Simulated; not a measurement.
# C5H12O: results and run times by method

C5H12O has 18 atoms, and is taken here with a charge of +1 and with spin multiplicity 2. A run at the CCSD(T)/def2-TZVPP level (354 basis functions) finished in 2.0 min, on one NVIDIA H100 GPU and 2 threads of an AMD EPYC 7R13 (Zen 3). Every run below took under five minutes.

Neighbour distances: C–O 1.42 Å, C–C 1.51 to 1.52 Å, O–H 0.96 Å, C–H 1.09 to 1.10 Å. Single points, computed with an electronic-structure code. Settings: unrestricted. Each one ran with one NVIDIA H100 GPU and 2 threads of an AMD EPYC 7R13 (Zen 3).

| Method | Basis | Energy (hartree) | Correlation energy (hartree) | Wall time | Notes |
| --- | --- | --- | --- | --- | --- |
| PBE-D4 | def2-TZVPP (354 functions) | −272.38817 | – | 13 s |  |
| r²SCAN-D4 | def2-TZVPP (354 functions) | −272.57688 | – | 11 s |  |
| B3LYP-D4 | def2-TZVPP (354 functions) | −272.75725 | – | 9.5 s |  |
| PBE0-D4 | def2-TZVPP (354 functions) | −272.41188 | – | 8.5 s |  |
| ωB97M-V | def2-TZVPP (354 functions) | −272.57752 | – | 19 s |  |
| B2PLYP | def2-TZVPP (354 functions) | −272.47688 | – | 8.5 s | 6 frozen orbitals |
| MP2 | def2-QZVPP (702 functions) | −272.11006 | −1.13572 | 19 s | 6 frozen orbitals |
| CCSD(T) | def2-TZVPP (354 functions) | −272.14930 | −1.18782 | 2.0 min | 6 frozen orbitals |

No ratio to PBE-D4/def2-TZVPP is drawn for the higher levels, because of different settings or searches for a lower state.

The CCSD(T)/def2-TZVPP run was launched with `dft run in.yaml --threads 2 --pin off --events-out ev --progress --plain --max-ram 31744MiB --backend cuda --devices 0, --max-vram 18GiB`.

Times are wall-clock times, each measured once on a host shared with other jobs, which makes it rough. Other jobs may have used the GPU too. The times of the program are those of a development build of December 2026. Unless noted, its times include a search for a lower state from other starts. Results belong to these settings; their convergence is not shown here.
